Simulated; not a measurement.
# MgP4: results and run times by method

The system is a crystal of composition MgP4. A relaxation of cell and atoms at the r²SCAN level (10 atoms, 6×6×4 k mesh) took 57 s, on 4 threads of an Arm Neoverse V1. Every run below took under five minutes.

Starting cell: 10 atoms, space group P2_1/c, edges of 5.170, 5.103 and 7.546 Å, angles of 90°, 98.7° and 90°, 19.68 Å³ per atom. Relaxations of cell and atoms, computed with an electronic-structure code. Settings: a 6×6×4 k mesh; no spin polarisation.
- PBE (plane waves to 420 eV with PAW): 1.9 min on 1 thread of an Arm Neoverse V1; relaxed volume 20.00 Å³/atom, gap 0.57 eV
- r²SCAN (plane waves to 500 eV with PAW): 57 s on 4 threads of an Arm Neoverse V1; relaxed volume 19.74 Å³/atom, gap 0.81 eV

No cost ratio is given, since the runs differ in hardware and settings.

The r²SCAN run was launched with `dft run input.yaml --threads 4 --pin off --max-ram 8192MiB --backend cpu --events-out ev --progress --plain --runs-dir out`.

Each time is the wall time of a single run on a shared host, where other jobs can slow it. The program was a development build of December 2026, and later builds may differ in speed. Gaps are read on the k mesh, which can miss the band edges. Results belong to these settings; their convergence is not shown here.
